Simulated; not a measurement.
# Timings for C6H9FO: HF and r²SCAN

C6H9FO (SMILES CC1=C(CF)OCC1) has 17 atoms, and is taken here as neutral and with spin multiplicity 1. A run at the r²SCAN-D4/def2-SVP level (157 basis functions) needed 2.1 s, on 4 threads of an Arm Neoverse V1.

Neighbour distances: C–F 1.37 Å, C–O 1.38 to 1.43 Å, C–C 1.33 to 1.54 Å, C–H 1.08 to 1.10 Å. Single points, computed with an electronic-structure code. Each one ran with 4 threads of an Arm Neoverse V1.
- r²SCAN-D4 (def2-SVP, 157 functions; no search from other starts): 2.1 s; energy −408.56196 hartree
- HF (STO-3G, 49 functions): 0.22 s; energy −401.55038 hartree

No ratio is drawn from the two times, since the runs differ in settings.

The r²SCAN-D4/def2-SVP run was launched with `dft run input.yaml --threads 4 --pin off --max-ram 7830MiB --events-out events.jsonl --progress --plain --runs-dir runs`.

Each time is the wall time of a single run on a host shared with other jobs, which makes it rough. The program was a development build of December 2026, and later builds may differ in speed. Unless noted, its times include a search for a lower state from other starts. The results hold for the settings shown, and need not be converged.
